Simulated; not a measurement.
# C5H7ClOS: results and run times by method

C5H7ClOS (SMILES CSC(Cl)=C(C)C=O) has 15 atoms, and is taken here as neutral and with spin multiplicity 1. A run at the CCSD(T)/def2-SVP level (155 basis functions) needed 54 s, on 4 threads of an Arm Neoverse V1. Every run below took under a minute.

Neighbour distances include: C–Cl 1.76 Å, C–S 1.76 to 1.82 Å, C–O 1.21 Å, C–C 1.36 to 1.50 Å. Single points, computed with an electronic-structure code. Hardware for each run: 4 threads of an Arm Neoverse V1.

| Method | Basis | Energy (hartree) | Correlation energy (hartree) | HOMO–LUMO gap (eV) | Dipole (D) | Wall time | Notes |
| --- | --- | --- | --- | --- | --- | --- | --- |
| PBE0 | def2-SVPD (233 functions) | −1127.29211 | – | 4.90 | 3.72 | 10 s | also forces |
| MP2 | def2-TZVPP (368 functions) | −1126.82064 | −1.42303 | – | – | 19 s | 16 frozen orbitals |
| CCSD(T) | def2-SVP (155 functions) | −1126.03422 | −1.24016 | – | – | 54 s | 16 frozen orbitals |

No ratio to PBE0/def2-SVPD is drawn for MP2/def2-TZVPP or CCSD(T)/def2-SVP, since the runs differ in settings.

Another geometry was used too. Neighbour distances include: C–Cl 1.72 Å, C–S 1.73 to 1.83 Å, C–O 1.22 Å, C–C 1.37 to 1.50 Å. Single point, computed with an electronic-structure code. Settings: def2-SVP (155 functions); no search from other starts. r²SCAN-D4 took 2.7 s on 4 threads of an Arm Neoverse V1. Result: energy −1127.65636 hartree.

The CCSD(T)/def2-SVP run was launched with `dft run input.yaml --threads 4 --pin off --max-ram 7830MiB --events-out events.jsonl --progress --plain --runs-dir runs`.

Times are wall-clock times, each measured once on a host shared with other jobs, which makes it rough. The times of the program are those of a development build of December 2026. Unless noted, its times include a search for a lower state from other starts. The results hold for the settings shown, and need not be converged.
